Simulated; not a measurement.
How long does CCSDT(Q) take for GaAlO?

GaAlO has 3 atoms, and is taken here with a charge of +1 and with spin multiplicity 2. A run at the CCSDT(Q)/cc-pVDZ level (59 basis functions) finished in 40 s, on 1 thread of an Arm Neoverse V2. Every run below took under a minute.

Neighbour distances: Ga–O 1.80 Å, Al–O 1.70 Å. Single points, computed with an electronic-structure code. Settings: unrestricted.

Method    Basis                    Energy (hartree)  Correlation energy (hartree)  Wall time  Hardware                                            Notes
BLYP      cc-pVDZ (59 functions)   −2242.35139       –                             3.2 s      1 thread, Arm Neoverse V2
PBE       cc-pVDZ (59 functions)   −2241.76464       –                             3.3 s      1 thread, Arm Neoverse V2
r²SCAN    cc-pVDZ (59 functions)   −2242.18448       –                             9.5 s      1 thread, Arm Neoverse V2
HF        cc-pVDZ (59 functions)   −2239.82049       –                             2.5 s      1 thread, Arm Neoverse V2
B3LYP     cc-pVDZ (59 functions)   −2242.33734       –                             3.0 s      1 thread, Arm Neoverse V2
PBE0      cc-pVDZ (59 functions)   −2241.81459       –                             3.1 s      1 thread, Arm Neoverse V2
ωB97M-V   cc-pVDZ (59 functions)   −2242.13226       –                             16 s       1 thread, Arm Neoverse V2
B2PLYP    cc-pVDZ (59 functions)   −2241.67755       –                             5.0 s      1 thread, Arm Neoverse V2                           20 frozen orbitals
RPA@PBE   cc-pVDZ (59 functions)   −2240.20633       −0.42953                      4.5 s      1 thread, Arm Neoverse V2                           20 frozen orbitals
CCSD(T)   cc-pVDZ (59 functions)   −2240.09914       −0.27865                      14 s       1 thread, Arm Neoverse V2                           20 frozen orbitals
CCSD(T)   cc-pVTZ (107 functions)  −2240.27185       −0.34367                      12 s       1 × NVIDIA H100 + 2 threads, AMD EPYC 7R13 (Zen 3)  20 frozen orbitals; also forces
CCSDT(Q)  cc-pVDZ (59 functions)   −2240.10162       −0.28111                      40 s       1 thread, Arm Neoverse V2                           20 frozen orbitals

No ratio to PBE/cc-pVDZ is drawn for the higher levels, because of different hardware or settings or searches for a lower state. CCSDT(Q)/cc-pVDZ lies 2.48 millihartree below CCSD(T)/cc-pVDZ. The T1 diagnostic reaches 0.055, so coupled cluster is less dependable here than usual.

The CCSDT(Q)/cc-pVDZ run was launched with:
    dft run in.yaml --threads 1 --pin off --events-out ev --progress --plain --max-ram 2393MiB

Each time is the wall time of a single run on a shared host, where other jobs can slow it. Other jobs may have used the GPU too. The program was a development build of December 2026, and later builds may differ in speed. Unless noted, its times include a search for a lower state from other starts. Results belong to these settings; their convergence is not shown here.
